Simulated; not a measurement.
Timings for CH6OSSi: PBE, CCSD(T) and more

CH6OSSi (SMILES CO[SiH2]S) has 10 atoms, and is taken here as neutral and with spin multiplicity 1. A run at the CCSD(T)/def2-QZVPP level (434 basis functions) took 14 s, on one NVIDIA H100 GPU and 2 threads of an AMD EPYC 7R13 (Zen 3). Every run below took under a minute.

Neighbour distances include: Si–S 2.12 Å, Si–O 1.64 Å, C–O 1.41 Å, S–H 1.34 Å. Single points, run with an electronic-structure code.

Method      Basis                       Energy (hartree)  Correlation energy (hartree)  HOMO–LUMO gap (eV)  Dipole (D)  Wall time  Hardware                                            Notes
LDA         def2-TZVPP (230 functions)  −801.27803        –                             5.83                –           1.8 s      2 threads, AMD EPYC 7R13 (Zen 3)
revPBE-D4   def2-TZVPP (230 functions)  −804.59916        –                             5.92                –           3.0 s      2 threads, AMD EPYC 7R13 (Zen 3)
B97M-V      def2-TZVPP (230 functions)  −804.55497        –                             6.45                –           9.0 s      2 threads, AMD EPYC 7R13 (Zen 3)
r²SCAN-D4   def2-TZVPP (230 functions)  −804.63728        –                             6.57                1.90        5.5 s      2 threads, AMD EPYC 7R13 (Zen 3)                    also forces
HSE06-D4    def2-TZVPP (230 functions)  −804.34407        –                             7.26                –           3.9 s      2 threads, AMD EPYC 7R13 (Zen 3)
PBE0-D4     def2-TZVPP (230 functions)  −804.36460        –                             8.04                –           3.6 s      2 threads, AMD EPYC 7R13 (Zen 3)
r²SCAN0-D4  def2-TZVPP (230 functions)  −804.61589        –                             8.49                –           6.5 s      2 threads, AMD EPYC 7R13 (Zen 3)
PBE-QIDH    def2-TZVPP (230 functions)  −804.17543        –                             –                   –           7.0 s      2 threads, AMD EPYC 7R13 (Zen 3)                    12 frozen orbitals
RPA@PBE     def2-TZVPP (230 functions)  −803.98126        −1.20932                      –                   –           5.5 s      2 threads, AMD EPYC 7R13 (Zen 3)                    12 frozen orbitals
CCSD(T)     def2-TZVPP (230 functions)  −803.61698        −0.79156                      –                   –           2.0 s      1 × NVIDIA H100 + 2 threads, AMD EPYC 7R13 (Zen 3)  12 frozen orbitals
CCSD(T)     def2-QZVPP (434 functions)  −803.69543        −0.84357                      –                   –           14 s       1 × NVIDIA H100 + 2 threads, AMD EPYC 7R13 (Zen 3)  12 frozen orbitals

On like hardware and at like settings, PBE0-D4/def2-TZVPP took about 0.40 times as long as B97M-V/def2-TZVPP. A ratio under one can come from fewer iterations or a quieter host. No ratio to B97M-V/def2-TZVPP is drawn for some of the others, because of different hardware or settings or possibly different loads on the hosts.

Another geometry was used too. Neighbour distances include: Si–O 1.67 Å, Si–C 1.80 Å, C–O 1.47 Å, S–H 1.34 Å. No bond of normal length joins CH4OSi and H2S, which come within 3.15 Å. The geometry need not be a minimum. Single points, run with an electronic-structure code. Each run used 4 threads of an Arm Neoverse V2.

Method  Basis                       Energy (hartree)  Correlation energy (hartree)  Wall time  Notes
PBE-D4  def2-TZVPP (230 functions)  −804.21150        –                             1.4 s
MP2     def2-QZVPP (434 functions)  −803.53150        −0.78056                      12 s       12 frozen orbitals

No cost ratio is given, since the runs differ in settings.

The CCSD(T)/def2-QZVPP run was launched with:
    dft run in.yaml --threads 2 --pin off --events-out ev --progress --plain --max-ram 22528MiB --backend cuda --devices 0, --max-vram 18GiB

Each time is the wall time of a single run on a shared host, where other jobs can slow it. Other jobs may have used the GPU too. The program was a development build of December 2026, and later builds may differ in speed. Unless noted, its times include a search for a lower state from other starts. Results belong to these settings; their convergence is not shown here.
